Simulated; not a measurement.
C3H6BrN: results and run times by method

C3H6BrN (SMILES C=C(N)CBr) has 11 atoms, and is taken here as neutral and with spin multiplicity 1. A run at the CCSD(T)/def2-TZVPP level (256 basis functions) took 3.8 min, on 4 threads of an Arm Neoverse V2. Every run below took under five minutes.

Neighbour distances include: C–Br 1.97 Å, C–N 1.38 Å, C–C 1.34 to 1.49 Å, N–H 1.01 Å. Single points, computed with an electronic-structure code. Each one ran with 4 threads of an Arm Neoverse V2.

Method     Basis                       Energy (hartree)  Correlation energy (hartree)  HOMO–LUMO gap (eV)  Dipole (D)  Wall time  Notes
PBE-D4     def2-TZVPP (256 functions)  −2746.28975       –                             3.75                1.18        2.4 s      also forces
r²SCAN-D4  def2-TZVPP (256 functions)  −2746.77672       –                             4.16                1.24        4.5 s      also forces
B3LYP-D4   def2-TZVPP (256 functions)  −2746.94089       –                             5.41                1.16        4.5 s      also forces
PBE0-D4    def2-TZVPP (256 functions)  −2746.39469       –                             5.86                –           2.8 s
ωB97X-V    def2-TZVPP (256 functions)  −2746.60388       –                             10.32               –           7.5 s
B2PLYP     def2-TZVPP (256 functions)  −2746.35592       –                             –                   –           5.5 s      13 frozen orbitals
MP2        def2-QZVPP (497 functions)  −2745.42183       −1.35140                      –                   –           24 s       13 frozen orbitals
CCSD(T)    def2-TZVPP (256 functions)  −2745.07539       −1.06223                      –                   –           3.8 min    13 frozen orbitals

At the same numerical settings on the same kind of machine, r²SCAN-D4/def2-TZVPP took about 1.9 times as long as PBE-D4/def2-TZVPP, and B3LYP-D4/def2-TZVPP about 1.9 times. No ratio to PBE-D4/def2-TZVPP is drawn for the other higher levels, since the runs differ in settings.

The CCSD(T)/def2-TZVPP run was launched with:
    dft run in.yaml --threads 4 --pin off --events-out ev --progress --plain --max-ram 10444MiB

Times are wall-clock times, each measured once on a host shared with other jobs, which makes it rough. The program was a development build of December 2026, and later builds may differ in speed. Unless noted, its times include a search for a lower state from other starts. The results hold for the settings shown, and need not be converged.
